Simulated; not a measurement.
# Timings for C6H18O4SiTi: PBE, PBE0 and more

C6H18O4SiTi has 30 atoms, and is taken here with a charge of −1 and with spin multiplicity 2. A run at the PBE0-D4/def2-SVP level (279 basis functions) finished in 46 s, on 4 threads of an Arm Neoverse V2. Every run below took under five minutes.

Neighbour distances include: Ti–Si 3.27 Å, Ti–O 1.79 to 1.82 Å, Si–O 1.69 Å, Si–C 1.88 to 1.89 Å. Single points, computed with an electronic-structure code. Settings: def2-SVP (279 functions); unrestricted; no search from other starts. Hardware for each run: 4 threads of an Arm Neoverse V2.

| Method | Energy (hartree) | Wall time | Notes |
| --- | --- | --- | --- |
| PBE-D4 | −1677.99020 | 32 s | started from an earlier run |
| B97M-V | −1678.59207 | 2.7 min | started from an earlier run |
| PBE0-D4 | −1678.06940 | 46 s |  |

No ratio to PBE-D4 is drawn for B97M-V or PBE0-D4, because of different settings or a start from an earlier run. The highest filled level lies above zero in at least one run, where the extra charge is then held only by the finite basis.

The PBE0-D4 run was launched with `dft run in.yaml --threads 4 --pin off --events-out ev --progress --plain --max-ram 6963MiB`.

Times are wall-clock times, each measured once on a shared host, where other jobs can slow it. The program was a development build of December 2026, and later builds may differ in speed. Results belong to these settings; their convergence is not shown here.
